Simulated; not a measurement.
# How long does r²SCAN take for C3H5AlFN?

C3H5AlFN has 11 atoms, and is taken here as neutral and with spin multiplicity 1. A run at the r²SCAN-D4/def2-SVP level (113 basis functions) took 2.4 s, on 2 threads of an Intel Xeon Platinum 8259CL (Cascade Lake). Every run below took under ten seconds.

Neighbour distances include: Al–F 1.89 Å, Al–C 1.97 to 2.04 Å, C–F 1.53 Å, C–N 1.15 Å. Single points, computed with an electronic-structure code. Each run used 2 threads of an Intel Xeon Platinum 8259CL (Cascade Lake).
- r²SCAN-D4 (def2-SVP, 113 functions; no search from other starts): 2.4 s; energy −513.85608 hartree, HOMO–LUMO gap 4.85 eV
- HF (STO-3G, 39 functions): 0.44 s; energy −505.91044 hartree

No cost ratio is given, since the runs differ in settings.

The r²SCAN-D4/def2-SVP run was launched with `dft run input.yaml --threads 2 --pin off --max-ram 5220MiB --events-out events.jsonl --progress --plain --runs-dir runs`.

Each time is the wall time of a single run on a host shared with other jobs, which makes it rough. The program was a development build of December 2026, and later builds may differ in speed. Unless noted, its times include a search for a lower state from other starts. The results hold for the settings shown, and need not be converged.
